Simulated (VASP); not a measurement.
A run of VASP 6.6.1 is set up as follows.

Contents of POSCAR:

```
FeNi
1.0
    2.5330000000      0.0000000000      0.0000000000
    0.0000000000      2.5330000000      0.0000000000
    0.0000000000      0.0000000000      3.5820000000
Ni Fe
1 1
Direct
    0.5000000000      0.5000000000      0.5000000000
    0.0000000000      0.0000000000      0.0000000000
```

INCAR.step1

```
  PREC = Accurate
  ENCUT = 600
  EDIFF = 1E-8
  ISMEAR = -1
  SIGMA = 0.05
  LREAL = F
  LASPH = T
  NELM = 100
  ALGO = Normal
  ISIF = 3
  LWAVE = F
  LCHARG = F
  ISPIN = 2
  MAGMOM = 1 3
  LORBIT = 11
  LMAXMIX = 4
  GGA = CA
  IBRION = 2
  NSW = 40
  EDIFFG = -0.002
```

INCAR.step2

```
  PREC = Accurate
  ENCUT = 600
  EDIFF = 1E-8
  ISMEAR = -1
  SIGMA = 0.05
  LREAL = F
  LASPH = T
  NELM = 100
  ALGO = Normal
  ISIF = 3
  LWAVE = F
  LCHARG = F
  ISPIN = 2
  MAGMOM = 1 3
  LORBIT = 11
  LMAXMIX = 4
  GGA = CA
  IBRION = 6
  NFREE = 2
  POTIM = 0.015
  NSW = 1
```

The input KPOINTS:

```
Automatic mesh
0
Gamma
  7 7 6
```

Potentials or basis: VASP PAW LDA potentials, release 64 (Ni, Fe).

Run with:

```sh
$ cat potpaw_LDA.64/Ni/POTCAR potpaw_LDA.64/Fe/POTCAR > POTCAR
$ cp INCAR.step1 INCAR
$ mpirun -np 1 vasp_std > vasp.out
$ cp CONTCAR POSCAR
$ cp INCAR.step2 INCAR
$ mpirun -np 1 vasp_std > vasp.out
```

Task: What does it give for the Voigt bulk modulus?

Result: 308 GPa.

Task: Estimate the highest phonon frequency at Γ, LO-TO splitting left out.

Result: 326 cm⁻¹.

Task: Predict the relaxed volume.

Result: 9.79 Å³/atom.

Clamped-ion elastic tensor (GPa):
```
554  85 259   0   0   0
 85 554 259   0   0   0
259 259 458   0   0   0
  0   0   0 185   0   0
  0   0   0   0 185   0
  0   0   0   0   0  51
```

On the elastic constants: the pressures along x, y and z are 13.8, 13.8 and 13.1 GPa, from OUTCAR's first "in kB" line. With IBRION = 6, VASP's tables follow a convention in which the nine constants of the upper-left block (C11, C12, …, C33) lack the cell's pressure, while stability, moduli and sound speeds follow from the slopes of stress against strain, which include it. So each of those nine had the mean of the pressures along its two axes added, and the others, such as C44, are unchanged. For a stress that isn't hydrostatic this is approximate, and the constants may still be off by about 0.7 GPa. That makes C11 554 GPa in place of 540, and the Voigt bulk modulus 308 GPa in place of 294.

The LDA elastic-constant run behind this (2 atoms in its input) needed 14 min of wall time on one MPI rank of Intel Xeon Platinum 8259CL (Skylake/Cascade Lake). The host was shared, so the time is rough.
